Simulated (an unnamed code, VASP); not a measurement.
# YbCo2Ge2: results and run times by method

The system is a crystal of composition YbCo2Ge2. A run at the r²SCAN level (5 atoms, 6×6×6 k mesh) finished in 24 min in VASP, with 1 MPI rank on an AMD EPYC (Zen 5).

Starting cell: 5 atoms, space group I4/mmm, edges of 3.920, 3.920 and 5.695 Å, angles of 69.9°, 69.9° and 90°, 15.29 Å³ per atom. Relaxation of cell and atoms, run with the unnamed code. Further output: DOS, Bader charges, populations and fields on a grid. Settings: plane waves to 420 eV with PAW; a 6×6×6 k mesh; spin-polarised; symmetry off; started from an earlier run. PBE result: relaxed volume 15.95 Å³/atom, no gap.

Another cell: 5 atoms, space group I4/mmm, edges of 4.133, 4.133 and 5.620 Å, angles of 68.4°, 68.4° and 90°, 16.40 Å³ per atom. Single point with forces and stress, run with VASP 6.6.1. Settings: plane waves to 800 eV with PAW (Co, Ge_d, Yb); a 6×6×6 k mesh; no spin polarisation. r²SCAN took 24 min with 1 MPI rank on an AMD EPYC (Zen 5). Result: no gap, pressure −4.5 GPa, largest force 1.549 eV/Å.

The forces show that the atoms are well away from equilibrium. The time of r²SCAN includes a first step with PBE, which took 11 min.

Each step of the r²SCAN run was launched with `mpirun -np 1 vasp_std > vasp.out`.

Times are wall-clock times, each measured once on a host shared with other jobs, which makes it rough. The unnamed code was a development build of December 2026. The results hold for the settings shown, and need not be converged.
